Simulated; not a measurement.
# CH3FO2: results and run times by method

CH3FO2 (SMILES OC(O)F) has 7 atoms, and is taken here as neutral and with spin multiplicity 1. A run at the CCSD(T)/def2-TZVPP level (166 basis functions) took 44 s, on 2 threads of an Arm Neoverse V1.

Neighbour distances: C–F 1.36 Å, C–O 1.37 to 1.38 Å, O–H 0.96 to 0.97 Å, C–H 1.10 Å. Single points, computed with an electronic-structure code. Each run used 2 threads of an Arm Neoverse V1.

| Method | Basis | Energy (hartree) | Correlation energy (hartree) | HOMO–LUMO gap (eV) | Dipole (D) | Wall time | Notes |
| --- | --- | --- | --- | --- | --- | --- | --- |
| LDA | def2-TZVPP (166 functions) | −288.27484 | – | 7.38 | – | 0.85 s |  |
| BLYP-D4 | def2-TZVPP (166 functions) | −290.29553 | – | 7.13 | – | 1.6 s |  |
| B97M-V | def2-TZVPP (166 functions) | −290.25188 | – | 8.16 | – | 7.0 s |  |
| r²SCAN-D4 | def2-TZVPP (166 functions) | −290.20177 | – | 8.53 | 2.11 | 3.7 s | also forces |
| BHLYP-D4 | def2-TZVPP (166 functions) | −290.20465 | – | 12.35 | – | 2.1 s |  |
| HSE06-D4 | def2-TZVPP (166 functions) | −290.02838 | – | 9.21 | – | 2.2 s |  |
| PBE0-D4 | def2-TZVPP (166 functions) | −290.04119 | – | 9.99 | – | 2.1 s |  |
| PBE-QIDH | def2-TZVPP (166 functions) | −290.00139 | – | – | – | 3.6 s | 4 frozen orbitals |
| MP2 | def2-QZVPP (318 functions) | −289.89820 | −0.96993 | – | – | 12 s | 4 frozen orbitals |
| RPA@PBE | def2-TZVPP (166 functions) | −290.22910 | −1.36211 | – | – | 3.5 s | 4 frozen orbitals |
| CCSD(T) | def2-TZVPP (166 functions) | −289.85235 | −0.93716 | – | – | 44 s | 4 frozen orbitals |

With matching settings and hardware, PBE-QIDH/def2-TZVPP took about 2.2 times as long as BLYP-D4/def2-TZVPP, RPA@PBE/def2-TZVPP about 2.2 times and CCSD(T)/def2-TZVPP about 27 times. No ratio to BLYP-D4/def2-TZVPP is drawn for r²SCAN-D4/def2-TZVPP or MP2/def2-QZVPP, since the runs differ in settings.

The CCSD(T)/def2-TZVPP run was launched with `dft run in.yaml --threads 2 --pin off --events-out ev --progress --plain --max-ram 4352MiB`.

Times are wall-clock times, each measured once on a shared host, where other jobs can slow it. The program was a development build of December 2026, and later builds may differ in speed. Unless noted, its times include a search for a lower state from other starts. Results belong to these settings; their convergence is not shown here.
